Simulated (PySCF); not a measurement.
# Timings for C3H6N2: r²SCAN and ωB97X

C3H6N2 (SMILES C1=CNCN1) has 11 atoms, and is taken here as neutral and with spin multiplicity 1. A run at the ωB97X-D3(BJ)/ma-def2-SVP level (120 basis functions) finished in 6.5 s in PySCF, on 1 thread of an Intel Xeon Platinum 8175M (Skylake). Every run below took under a minute.

Neighbour distances: C–N 1.41 to 1.46 Å, C–C 1.34 Å, N–H 1.01 Å, C–H 1.09 to 1.12 Å. Single points, computed with PySCF 2.14.0 (with in-house routines). Settings: density fitting. Each run used 1 thread of an Intel Xeon Platinum 8175M (Skylake).

| Method | Basis | Energy (hartree) | HOMO–LUMO gap (eV) | Dipole (D) | Wall time | Notes |
| --- | --- | --- | --- | --- | --- | --- |
| r²SCAN-D3(BJ) | def2-SVP (100 functions) | −227.08542 | 4.35 | 1.76 | 15 s |  |
| ωB97X-D3(BJ) | ma-def2-SVP (120 functions) | −227.33680 | 9.10 | 2.53 | 6.5 s | continuum solvent, dichloromethane |

No ratio is drawn from the two times, since the runs differ in settings.

Each time is the wall time of a single run on a host shared with other jobs, which makes it rough. The results hold for the settings shown, and need not be converged.
